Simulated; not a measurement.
What PBE and PBE0 cost for C6H14Br2HfO4

C6H14Br2HfO4 has 27 atoms, and is taken here with a charge of +1 and with spin multiplicity 2. A run at the PBE0-D4/def2-SVP level (306 basis functions) finished in 82 s, on 4 threads of an Arm Neoverse V2. Every run below took under five minutes.

Neighbour distances include: Hf–Br 2.54 to 2.63 Å, Hf–O 1.96 to 2.41 Å, Hf–C 3.00 to 3.01 Å, C–O 1.39 to 1.44 Å. Single points, computed with an electronic-structure code. Settings: def2-SVP (306 functions); unrestricted; no search from other starts; core potential. Each run used 4 threads of an Arm Neoverse V2.

Method   Energy (hartree)  Wall time  Notes
PBE-D4   −5731.87580       28 s       started from an earlier run
PBE0-D4  −5732.03520       82 s

No cost ratio is given, since the runs differ in settings.

The PBE0-D4 run was launched with:
    dft run in.yaml --threads 4 --pin off --events-out ev --progress --plain --max-ram 6963MiB

Times are wall-clock times, each measured once on a host shared with other jobs, which makes it rough. The program was a development build of December 2026, and later builds may differ in speed. The results hold for the settings shown, and need not be converged.
